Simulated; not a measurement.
C2N2Zn at 11 levels of theory: results, times and hardware

C2N2Zn has 5 atoms, and is taken here as neutral and with spin multiplicity 1. A run at the CCSD(T)/def2-TZVPP level (188 basis functions) took 47 s, on 4 threads of an Arm Neoverse V1, building on an earlier run. Every run below took under a minute.

Neighbour distances: Zn–C 1.89 Å, C–N 1.16 Å. Single points, computed with an electronic-structure code. Settings: no search from other starts; started from an earlier run. Each one ran with 4 threads of an Arm Neoverse V1.

Method      Basis                       Energy (hartree)  Correlation energy (hartree)  HOMO–LUMO gap (eV)  Dipole (D)  Wall time  Notes
PBE-D4      def2-TZVP (172 functions)   −1964.68058       –                             5.48                –           1.1 s
revPBE-D4   def2-TZVP (172 functions)   −1965.00736       –                             5.52                –           1.2 s
B97M-V      def2-TZVP (172 functions)   −1964.78876       –                             5.97                –           4.5 s
r²SCAN-D4   def2-TZVP (172 functions)   −1965.04263       –                             6.11                0.02        2.9 s      also forces
HSE06-D4    def2-TZVP (172 functions)   −1964.68064       –                             7.02                –           1.8 s
PBE0-D4     def2-TZVP (172 functions)   −1964.69151       –                             7.80                –           1.6 s
r²SCAN0-D4  def2-TZVP (172 functions)   −1964.97084       –                             8.11                –           3.2 s
PBE-QIDH    def2-TZVP (172 functions)   −1964.38720       –                             –                   –           3.0 s      13 frozen orbitals
MP2         def2-TZVP (172 functions)   −1963.59465       −1.08278                      –                   –           1.4 s      13 frozen orbitals
RPA@PBE     def2-TZVP (172 functions)   −1963.96067       −1.52359                      –                   –           2.5 s      13 frozen orbitals
CCSD(T)     def2-TZVPP (188 functions)  −1963.67819       −1.16611                      –                   –           47 s       13 frozen orbitals

No ratio to PBE-D4/def2-TZVP is drawn for the higher levels, because of different settings or a start from an earlier run.

The CCSD(T)/def2-TZVPP run was launched with:
    dft run in.yaml --threads 4 --pin off --events-out ev --progress --plain --max-ram 3916MiB

Times are wall-clock times, each measured once on a host shared with other jobs, which makes it rough. The program was a development build of December 2026, and later builds may differ in speed. The results hold for the settings shown, and need not be converged.
